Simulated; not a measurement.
# What HF and r²SCAN cost for C2H3InNa

C2H3InNa has 7 atoms, and is taken here as neutral and with spin multiplicity 2. A run at the r²SCAN-D4/def2-SVP level (84 basis functions) needed 3.3 s, on 2 threads of an Arm Neoverse V1.

Neighbour distances: Na–In 3.84 Å, C–C 1.20 Å, C–H 1.05 to 1.06 Å. No bond of normal length joins C2H2, NaIn and H, which come within 2.30 Å. Single points, run with an electronic-structure code. Settings: unrestricted. Hardware for each run: 2 threads of an Arm Neoverse V1.

| Method | Basis | Energy (hartree) | Wall time | Notes |
| --- | --- | --- | --- | --- |
| r²SCAN-D4 | def2-SVP (84 functions) | −430.18247 | 3.3 s | no search from other starts; core potential |
| HF | STO-3G (49 functions) | −5918.90952 | 2.4 s |  |

No cost ratio is given, since the runs differ in settings. ⟨S²⟩ of the unrestricted determinant reaches 0.99, against 0.75 for a pure spin state.

The r²SCAN-D4/def2-SVP run was launched with `dft run input.yaml --threads 2 --pin off --max-ram 4350MiB --events-out events.jsonl --progress --plain --runs-dir runs`.

Times are wall-clock times, each measured once on a shared host, where other jobs can slow it. The times of the program are those of a development build of December 2026. Unless noted, its times include a search for a lower state from other starts. Results belong to these settings; their convergence is not shown here.
